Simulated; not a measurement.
# W24CuSe48: results and run times by method

The system is a supercell of composition W24CuSe48 with a charge of +1 per cell. A run at the HSE06 level (73 atoms, 1×1×1 shifted k mesh) needed 40 s, on one NVIDIA H100 GPU and 4 threads of an AMD EPYC 7R13 (Zen 3), building on an earlier run. Every run below took under a minute.

Cell: 73 atoms, edges of 11.258, 11.258 and 12.826 Å, angles of 90°, 90° and 120°, 19.29 Å³ per atom. Single points with forces, run with an electronic-structure code. Settings: no spin polarisation. Each run used one NVIDIA H100 GPU and 4 threads of an AMD EPYC 7R13 (Zen 3).
- PBE (plane waves to 420 eV with PAW (an earlier set); 2×2×2 shifted mesh; started from an earlier run; also populations and analysis of states): 16 s; gap 1.01 eV, largest force 0.063 eV/Å
- r²SCAN (plane waves to 500 eV with PAW (an earlier set); 2×2×2 shifted mesh): 10 s; gap 1.16 eV, largest force 0.358 eV/Å
- HSE06 (plane waves to 420 eV with PAW (an earlier set); 1×1×1 shifted mesh; started from an earlier run; also populations and analysis of states): 40 s; gap 2.12 eV, largest force 0.584 eV/Å

No ratio to PBE is drawn for r²SCAN or HSE06, since the runs differ in settings.

Times are wall-clock times, each measured once on a shared host, where other jobs can slow it. Other jobs may have used the GPU too. The times of the program are those of a development build of December 2026. Gaps lie between the cell's highest filled and lowest empty level on the k mesh. Results belong to these settings; their convergence is not shown here.
